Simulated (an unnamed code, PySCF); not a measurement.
# Timings for C6H8Si: r²SCAN and more

C6H8Si (SMILES C#CC1=C[SiH2]CC1) has 15 atoms, and is taken here as neutral and with spin multiplicity 1.

Neighbour distances: Si–C 1.87 to 1.91 Å, C–C 1.20 to 1.53 Å, Si–H 1.47 Å, C–H 1.05 to 1.09 Å. Single points, computed with the unnamed code. Each one ran with 4 threads of an Arm Neoverse V1.
- r²SCAN-D4 (def2-SVP, 142 functions; no search from other starts): 2.0 s; energy −522.42877 hartree
- HF (STO-3G, 47 functions): 0.18 s; energy −514.60966 hartree

Neighbour distances: Si–C 1.87 to 1.91 Å, C–C 1.20 to 1.53 Å, Si–H 1.47 Å, C–H 1.05 to 1.09 Å. NMR calculation with field gradients, computed with PySCF 2.14.0 (with in-house routines). Settings: pcSseg-1 (166 functions); density fitting; PBE0. Result: mean C shielding 99.5 ppm, mean H shielding 28.34 ppm, HOMO–LUMO gap 5.98 eV.

The r²SCAN-D4/def2-SVP run was launched with `dft run input.yaml --threads 4 --pin off --max-ram 7830MiB --events-out events.jsonl --progress --plain --runs-dir runs`.

Times are wall-clock times, each measured once on a shared host, where other jobs can slow it. The unnamed code was a development build of December 2026, and later builds may differ in speed. Unless noted, its times include a search for a lower state from other starts. The results hold for the settings shown, and need not be converged.
